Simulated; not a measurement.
# SiPH6OF at 2 levels of theory: results, times and hardware

SiPH6OF has 10 atoms, and is taken here as neutral and with spin multiplicity 1. A geometry optimisation at the PBE0-D4/6-31G* level (80 basis functions) took 1.7 min, on 1 thread of an Arm Neoverse V1.

Neighbour distances at the start include: Si–F 1.61 Å, Si–O 1.64 Å, P–H 1.42 to 1.43 Å, Si–H 1.47 to 1.48 Å. No bond of normal length joins SiH3OF and PH3, which come within 1.87 Å. Geometry optimisation, run with an electronic-structure code. Settings: 6-31G* (80 functions). PBE0-D4 took 1.7 min on 1 thread of an Arm Neoverse V1. Result: energy −809.12123 hartree, dipole 1.24 D.

Neighbour distances at the start include: Si–F 1.61 Å, Si–O 1.64 Å, P–H 1.42 Å, Si–H 1.47 to 1.48 Å. No bond of normal length joins SiH3OF and PH3, which come within 1.87 Å. Geometry optimisation, run with an electronic-structure code. Settings: 6-31G* (80 functions). r²SCAN-D4 took 43 s on 2 threads of an Arm Neoverse V2. Result: energy −809.41459 hartree, dipole 1.48 D.

The PBE0-D4 run was launched with `dft run input.yaml --threads 1 --pin off --max-ram 2048MiB --backend cpu --events-out ev --progress --plain --runs-dir out`.

Each time is the wall time of a single run on a host shared with other jobs, which makes it rough. The program was a development build of December 2026, and later builds may differ in speed. Unless noted, its times include a search for a lower state from other starts. Results belong to these settings; their convergence is not shown here.
